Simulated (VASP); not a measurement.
# RaGa: results and run times by method

The system is a crystal of composition RaGa. A run at the HSE06 level (2 atoms, 6×6×6 k mesh) needed 64 min in VASP, with 1 MPI rank on an Intel Xeon Platinum 8375C (Ice Lake).

Cell: 2 atoms, space group Pm-3m, edges of 4.202 Å, angles of 90°, 37.09 Å³ per atom. Single points, run with VASP 6.6.1. Settings: no spin polarisation.

| Method | Basis | k mesh | Gap (eV) | Pressure (GPa) | Wall time | Hardware | Notes |
| --- | --- | --- | --- | --- | --- | --- | --- |
| PBE | PAW (Ga_d, Ra_sv), 500 eV | 8×8×8 | none | 0.0 | 23 s | 1 MPI rank, AMD EPYC (Zen 5) | also fields on a grid |
| r²SCAN | PAW (Ga_d, Ra_sv), 550 eV | 8×8×8 | none | −0.1 | 95 s | 1 MPI rank, AMD EPYC (Zen 5) |  |
| HSE06 | PAW (Ga_d, Ra_sv), 400 eV | 6×6×6 | none | −0.1 | 64 min | 1 MPI rank, Intel Xeon Platinum 8375C (Ice Lake) | also fields on a grid |

No ratio to PBE is drawn for r²SCAN or HSE06, since the runs differ in hardware or settings. The times of r²SCAN and HSE06 include a first step with PBE, which took 19 s and 12 s.

Each step of the HSE06 run was launched with `mpirun -np 1 vasp_std > vasp.out`.

Each time is the wall time of a single run on a host shared with other jobs, which makes it rough. The results hold for the settings shown, and need not be converged.
